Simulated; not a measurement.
# How long does r²SCAN take for CuGeOBr?

CuGeOBr has 4 atoms, and is taken here as neutral and with spin multiplicity 1. A run at the r²SCAN-D4/def2-SVP level (109 basis functions) finished in 3.6 s, on 1 thread of an Intel Xeon Platinum 8375C (Ice Lake). Every run below took under ten seconds.

Neighbour distances include: Ge–Br 2.80 Å, Cu–Br 2.33 Å, Cu–Ge 2.59 Å, Ge–O 1.65 Å. Single points, computed with an electronic-structure code. Each run used 1 thread of an Intel Xeon Platinum 8375C (Ice Lake).

| Method | Basis | Energy (hartree) | HOMO–LUMO gap (eV) | Wall time | Notes |
| --- | --- | --- | --- | --- | --- |
| r²SCAN-D4 | def2-SVP (109 functions) | −6366.05857 | 1.94 | 3.6 s | no search from other starts |
| HF | STO-3G (59 functions) | −6290.61879 | – | 9.0 s |  |

No cost ratio is given, since the runs differ in settings.

The r²SCAN-D4/def2-SVP run was launched with `dft run input.yaml --threads 1 --pin off --max-ram 2610MiB --events-out events.jsonl --progress --plain --runs-dir runs`.

Each time is the wall time of a single run on a shared host, where other jobs can slow it. The program was a development build of December 2026, and later builds may differ in speed. Unless noted, its times include a search for a lower state from other starts. Results belong to these settings; their convergence is not shown here.
